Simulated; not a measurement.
SiTeO2 at 3 levels of theory: results, times and hardware

SiTeO2 (SMILES O=[Si]1O[Te]1) has 4 atoms, and is taken here as neutral and with spin multiplicity 1. A run at the CCSD(T)/def2-TZVPP level (154 basis functions) finished in 1.8 min, on 1 thread of an Arm Neoverse V2. Every run below took under five minutes.

Neighbour distances: Si–Te 2.40 Å, Te–O 2.20 Å, Si–O 1.52 to 1.62 Å. Single points, run with an electronic-structure code. Settings: core potential. Each run used 1 thread of an Arm Neoverse V2.

Method   Basis                       Energy (hartree)  Correlation energy (hartree)  HOMO–LUMO gap (eV)  Dipole (D)  Wall time  Notes
PBE0     def2-TZVPD (182 functions)  −707.79653        –                             3.08                4.11        9.0 s      also forces
CCSD(T)  def2-TZVPP (154 functions)  −706.79007        −1.05162                      –                   –           1.8 min    11 frozen orbitals

No ratio is drawn from the two times, since the runs differ in settings.

Another geometry was used too. Neighbour distances: Si–Te 2.50 Å, Te–O 2.28 Å, Si–O 1.50 to 1.55 Å. Single point, computed with an electronic-structure code. Settings: def2-SVP (72 functions); no search from other starts; core potential. r²SCAN-D4 took 1.9 s on 1 thread of an Arm Neoverse V2. Result: energy −707.75442 hartree.

The CCSD(T)/def2-TZVPP run was launched with:
    dft run input.yaml --threads 1 --pin off --max-ram 2610MiB --events-out events.jsonl --progress --plain --runs-dir runs

Each time is the wall time of a single run on a host shared with other jobs, which makes it rough. The times of the program are those of a development build of December 2026. Unless noted, its times include a search for a lower state from other starts. Results belong to these settings; their convergence is not shown here.
